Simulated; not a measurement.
SiH4Cl at 11 levels of theory: results, times and hardware

SiH4Cl has 6 atoms, and is taken here as neutral and with spin multiplicity 2. A run at the CCSDT(Q)/cc-pVDZ level (56 basis functions) finished in 11 s, on one NVIDIA H100 GPU and 2 threads of an AMD EPYC 7R13 (Zen 3).

Neighbour distances: Si–H 1.48 Å. No bond of normal length joins SiH4 and Cl, which come within 2.17 Å. The geometry need not be a minimum. Single points, run with an electronic-structure code. Settings: cc-pVDZ (56 functions).

Method          Energy (hartree)  Correlation energy (hartree)  Wall time  Hardware                                            Notes
PBE             −751.66456        –                             3.8 s      1 thread, AMD EPYC 7R13 (Zen 3)                     unrestricted
r²SCAN          −751.95479        –                             8.5 s      1 thread, AMD EPYC 7R13 (Zen 3)                     unrestricted
HF              −750.70798        –                             1.1 s      1 thread, AMD EPYC 7R13 (Zen 3)                     unrestricted
B3LYP           −752.06194        –                             2.3 s      1 thread, AMD EPYC 7R13 (Zen 3)                     unrestricted
PBE0            −751.73771        –                             2.2 s      1 thread, AMD EPYC 7R13 (Zen 3)                     unrestricted
ωB97M-V         −751.94991        –                             9.0 s      1 thread, AMD EPYC 7R13 (Zen 3)                     unrestricted
B2PLYP          −751.73633        –                             1.9 s      1 thread, AMD EPYC 7R13 (Zen 3)                     10 frozen orbitals; unrestricted
RPA@PBE         −751.14390        −0.46715                      7.0 s      1 thread, AMD EPYC 7R13 (Zen 3)                     10 frozen orbitals; unrestricted
SC-NEVPT2(3,3)  −750.93952        –                             3.7 s      1 thread, AMD EPYC 7R13 (Zen 3)                     frozen core; restricted open-shell
CCSD(T)         −750.99034        −0.28236                      6.5 s      1 thread, AMD EPYC 7R13 (Zen 3)                     10 frozen orbitals; unrestricted
CCSDT(Q)        −750.99142        −0.28344                      11 s       1 × NVIDIA H100 + 2 threads, AMD EPYC 7R13 (Zen 3)  10 frozen orbitals; unrestricted

No ratio to PBE is drawn for the higher levels, because of different hardware or settings or searches for a lower state. CCSDT(Q) lies 1.08 millihartree below CCSD(T). A busy host probably lengthened the run of RPA@PBE.

The CCSDT(Q) run was launched with:
    dft run in.yaml --threads 2 --pin off --events-out ev --progress --plain --max-ram 16896MiB --backend cuda --devices 0, --max-vram 18GiB

Times are wall-clock times, each measured once on a shared host, where other jobs can slow it. Other jobs may have used the GPU too. The program was a development build of December 2026, and later builds may differ in speed. Unless noted, its times include a search for a lower state from other starts. The results hold for the settings shown, and need not be converged.
